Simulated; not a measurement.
The cost of calculations on Si2H4OCl

Si2H4OCl (SMILES [SiH2+]O[SiH2]Cl) has 8 atoms, and is taken here with a charge of +1 and with spin multiplicity 1. A run at the CCSD(T)/def2-SVP level (88 basis functions) took 13 s, on 1 thread of an AMD EPYC (Zen 3). Every run below took under a minute.

Neighbour distances: Si–Cl 2.04 Å, Si–O 1.58 to 1.75 Å, Si–H 1.47 Å. Single points, computed with an electronic-structure code. Each one ran with 1 thread of an AMD EPYC (Zen 3).

Method   Basis                       Energy (hartree)  Correlation energy (hartree)  HOMO–LUMO gap (eV)  Wall time  Notes
PBE0     def2-TZVPD (208 functions)  −1116.21630       –                             4.99                30 s       also forces
MP2      def2-TZVPP (213 functions)  −1115.12075       −0.63654                      –                   17 s       16 frozen orbitals
CCSD(T)  def2-SVP (88 functions)     −1114.55848       −0.54519                      –                   13 s       16 frozen orbitals

No ratio to PBE0/def2-TZVPD is drawn for MP2/def2-TZVPP or CCSD(T)/def2-SVP, since the runs differ in settings.

Another geometry was used too. Neighbour distances: Si–Cl 1.96 Å, Si–O 1.55 to 1.78 Å, Si–H 1.45 Å. Single point, computed with an electronic-structure code. Settings: def2-SVP (88 functions); no search from other starts. r²SCAN-D4 took 4.8 s on 1 thread of an AMD EPYC (Zen 3). Result: energy −1116.10586 hartree, HOMO–LUMO gap 3.63 eV.

The CCSD(T)/def2-SVP run was launched with:
    dft run input.yaml --threads 1 --pin off --max-ram 2610MiB --events-out events.jsonl --progress --plain --runs-dir runs

Times are wall-clock times, each measured once on a shared host, where other jobs can slow it. The program was a development build of December 2026, and later builds may differ in speed. Unless noted, its times include a search for a lower state from other starts. Results belong to these settings; their convergence is not shown here.
